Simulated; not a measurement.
# AlAs at 2 levels of theory: results, times and hardware

The system is a periodic cell of composition AlAs. A run at the HSE06 level (64 atoms, 1×1×1 shifted k mesh) finished in 37 s, on one NVIDIA GB300 GPU and 8 threads of an Arm Neoverse V2. Every run below took under a minute.

Cell: 64 atoms, space group P1, edges of 11.348 Å, angles of 90°, 22.83 Å³ per atom. Single points with forces, populations and analysis of states, computed with an electronic-structure code. Settings: plane waves to 420 eV with PAW; a 1×1×1 shifted k mesh; no spin polarisation; symmetry off. Hardware for each run: one NVIDIA GB300 GPU and 8 threads of an Arm Neoverse V2.
- PBEsol (also stress): 4.1 s; gap 1.57 eV, largest force 4.448 eV/Å
- HSE06: 37 s; gap 2.31 eV, largest force 4.679 eV/Å

No ratio is drawn from the two times, since the runs differ in settings. From PBEsol to HSE06 the gap goes from 1.57 to 2.31 eV. The forces show that the atoms are well away from equilibrium.

Each time is the wall time of a single run on a shared host, where other jobs can slow it. Other jobs may have used the GPU too. The times of the program are those of a development build of December 2026. Gaps are read on the k mesh, which can miss the band edges. Results belong to these settings; their convergence is not shown here.
